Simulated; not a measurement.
The cost of calculations on C10H18O3Si

C10H18O3Si (SMILES O[Si](O)(O)C12CC3CC(CC(C3)C1)C2) has 32 atoms, and is taken here as neutral and with spin multiplicity 3, which need not be its ground state. A run at the PBE0-D4/def2-SVP level (290 basis functions) needed 44 s, on 6 threads of an Intel Xeon at 2.7 GHz.

Neighbour distances include: Si–O 1.68 Å, Si–C 1.88 Å, C–C 1.54 to 1.55 Å, O–H 0.97 Å. Single points, computed with an electronic-structure code. Settings: def2-SVP (290 functions); unrestricted; no search from other starts. Each run used 6 threads of an Intel Xeon at 2.7 GHz.

Method   Energy (hartree)  Wall time  Notes
PBE-D4   −905.60199        11 s       started from an earlier run
PBE0-D4  −905.66808        44 s

No cost ratio is given, since the runs differ in settings.

The PBE0-D4 run was launched with:
    dft run in.yaml --threads 6 --pin off --events-out ev --progress --plain --max-ram 7833MiB

Times are wall-clock times, each measured once on a shared host, where other jobs can slow it. The times of the program are those of a development build of December 2026. The results hold for the settings shown, and need not be converged.
